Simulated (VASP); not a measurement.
As3TeF: results and run times by method

The system is a crystal of composition As3TeF. A run at the r²SCAN level (5 atoms, 12×12×6 k mesh) needed 25 min in VASP, with 1 MPI rank on an AMD EPYC (Zen 3).

Cell: 5 atoms, space group P-6m2, edges of 4.304, 4.304 and 7.973 Å, angles of 90°, 90° and 120°, 25.58 Å³ per atom. Single points with forces and stress, run with VASP 6.6.1. Settings: a 12×12×6 k mesh; no spin polarisation.

Method  Basis                    Gap (eV)  Pressure (GPa)  Largest force (eV/Å)  Wall time  Hardware
PBE     PAW (As, F, Te), 600 eV  none      0.0             0.003                 2.9 min    1 MPI rank, AMD EPYC (Zen 5)
r²SCAN  PAW (As, F, Te), 660 eV  none      −1.6            0.019                 25 min     1 MPI rank, AMD EPYC (Zen 3)

No ratio is drawn from the two times, since the runs differ in hardware and settings. The time of r²SCAN includes a first step with PBE, which took 6.5 min.

Each step of the r²SCAN run was launched with:
    mpirun -np 1 vasp_std > vasp.out

Each time is the wall time of a single run on a shared host, where other jobs can slow it. Results belong to these settings; their convergence is not shown here.
